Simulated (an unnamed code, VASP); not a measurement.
# What r²SCAN cost for K2SnBr4

The system is a crystal of composition K2SnBr4. A relaxation of cell and atoms at the r²SCAN+rVV10 level (7 atoms, 6×6×6 k mesh) took 5.9 min in the unnamed code, on 4 threads of an Arm Neoverse V2.

Starting cell: 7 atoms, space group I-4, edges of 9.214 Å, angles of 135.4°, 135.4° and 64.9°, 54.24 Å³ per atom. Relaxation of cell and atoms, computed with the unnamed code. Settings: plane waves to 500 eV with PAW; a 6×6×6 k mesh; no spin polarisation. r²SCAN+rVV10 took 5.9 min on 4 threads of an Arm Neoverse V2. Result: relaxed volume 48.97 Å³/atom, gap 3.18 eV.

The cell is the same as at the start above. Single point with forces and stress, computed with VASP 6.6.1. Settings: plane waves to 500 eV with PAW (Br, K_sv, Sn_d); a 6×6×6 k mesh; no spin polarisation; PBEsol. Result: gap 3.07 eV, pressure 0.0 GPa, largest force 0.006 eV/Å.

The r²SCAN+rVV10 run was launched with `dft run input.yaml --threads 4 --pin off --max-ram 4608MiB --backend cpu --events-out ev --progress --plain --runs-dir out`.

Each time is the wall time of a single run on a shared host, where other jobs can slow it. The unnamed code was a development build of December 2026, and later builds may differ in speed. Gaps are read on the k mesh, which can miss the band edges. Results belong to these settings; their convergence is not shown here.
